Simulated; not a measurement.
# What PBEsol and HSE06 cost for Hf32O64

The system is a disordered cell of composition Hf32O64. A run at the HSE06 level (96 atoms, 1×1×1 k mesh) finished in 73 s, on one NVIDIA H100 GPU and 6 threads of an AMD EPYC 7R13 (Zen 3). Every run below took under five minutes.

Cell: 96 atoms, edges of 10.600, 10.767 and 10.963 Å, angles of 90°, 99.6° and 90°, 12.85 Å³ per atom. Single point with forces, populations and analysis of states, computed with an electronic-structure code. Settings: plane waves to 420 eV with PAW; a 1×1×1 k mesh; no spin polarisation. HSE06 took 73 s on one NVIDIA H100 GPU and 6 threads of an AMD EPYC 7R13 (Zen 3). Result: gap 5.46 eV, largest force 0.216 eV/Å.

Starting cell: 96 atoms, edges of 10.600, 10.767 and 10.963 Å, angles of 90°, 99.6° and 90°, 12.85 Å³ per atom. Its atoms' positions may differ from those above. Relaxation of the atoms, run with an electronic-structure code. Further output: populations. Settings: plane waves to 420 eV with PAW; a 1×1×1 k mesh; no spin polarisation. PBEsol took 33 s on one NVIDIA H100 GPU and 6 threads of an AMD EPYC 7R13 (Zen 3). Result: gap 3.82 eV.

The HSE06 run was launched with `dft run in.yaml --threads 6 --pin off --max-ram 161500MiB --runs-dir r --events-out ev --progress --plain --backend cuda --devices 0, --max-vram 75GiB`.

Times are wall-clock times, each measured once on a host shared with other jobs, which makes it rough. Other jobs may have used the GPU too. The program was a development build of December 2026, and later builds may differ in speed. Gaps lie between the cell's highest filled and lowest empty level on the k mesh. Results belong to these settings; their convergence is not shown here.
